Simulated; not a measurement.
# Timings for B2SiHF: HF and r²SCAN

B2SiHF (SMILES B=B[Si]F) has 5 atoms, and is taken here as neutral and with spin multiplicity 1. A run at the r²SCAN-D4/def2-SVP level (65 basis functions) took 1.5 s, on 2 threads of an Arm Neoverse V1. Every run below took under ten seconds.

Neighbour distances: Si–F 1.63 Å, B–Si 1.78 Å, B–B 1.46 Å, B–H 1.16 Å. Single points, run with an electronic-structure code. Each run used 2 threads of an Arm Neoverse V1.

| Method | Basis | Energy (hartree) | Wall time | Notes |
| --- | --- | --- | --- | --- |
| r²SCAN-D4 | def2-SVP (65 functions) | −439.17862 | 1.5 s | no search from other starts |
| HF | STO-3G (25 functions) | −432.67494 | 0.28 s |  |

No cost ratio is given, since the runs differ in settings.

The r²SCAN-D4/def2-SVP run was launched with `dft run input.yaml --threads 2 --pin off --max-ram 4350MiB --events-out events.jsonl --progress --plain --runs-dir runs`.

Each time is the wall time of a single run on a shared host, where other jobs can slow it. The times of the program are those of a development build of December 2026. Unless noted, its times include a search for a lower state from other starts. Results belong to these settings; their convergence is not shown here.
